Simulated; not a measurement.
# Timings for C4H11NSi: PBE, CCSD(T) and more

C4H11NSi has 17 atoms, and is taken here with a charge of +1 and with spin multiplicity 2. A run at the CCSD(T)/def2-TZVPP level (351 basis functions) finished in 60 s, on one NVIDIA H100 GPU and 2 threads of an AMD EPYC 7R13 (Zen 3).

Neighbour distances include: Si–N 1.72 Å, Si–C 1.87 Å, C–C 1.33 to 1.53 Å, Si–H 1.49 Å. Single points, computed with an electronic-structure code. Settings: unrestricted. Each one ran with one NVIDIA H100 GPU and 2 threads of an AMD EPYC 7R13 (Zen 3).

| Method | Basis | Energy (hartree) | Correlation energy (hartree) | Wall time | Notes |
| --- | --- | --- | --- | --- | --- |
| PBE-D4 | def2-TZVPP (351 functions) | −502.64795 | – | 7.5 s |  |
| r²SCAN-D4 | def2-TZVPP (351 functions) | −502.92322 | – | 9.6 s |  |
| B3LYP-D4 | def2-TZVPP (351 functions) | −503.12345 | – | 6.0 s |  |
| PBE0-D4 | def2-TZVPP (351 functions) | −502.69414 | – | 5.5 s |  |
| ωB97M-V | def2-TZVPP (351 functions) | −502.92329 | – | 9.5 s |  |
| B2PLYP | def2-TZVPP (351 functions) | −502.74320 | – | 9.1 s | 10 frozen orbitals |
| MP2 | def2-QZVPP (685 functions) | −502.11440 | −1.02422 | 13 s | 10 frozen orbitals |
| CCSD(T) | def2-TZVPP (351 functions) | −502.15160 | −1.08053 | 60 s | 10 frozen orbitals |

No ratio to PBE-D4/def2-TZVPP is drawn for the higher levels, because of different settings or searches for a lower state.

The CCSD(T)/def2-TZVPP run was launched with `dft run in.yaml --threads 2 --pin off --events-out ev --progress --plain --max-ram 20480MiB --backend cuda --devices 0, --max-vram 18GiB`.

Times are wall-clock times, each measured once on a host shared with other jobs, which makes it rough. Other jobs may have used the GPU too. The program was a development build of December 2026, and later builds may differ in speed. Unless noted, its times include a search for a lower state from other starts. Results belong to these settings; their convergence is not shown here.
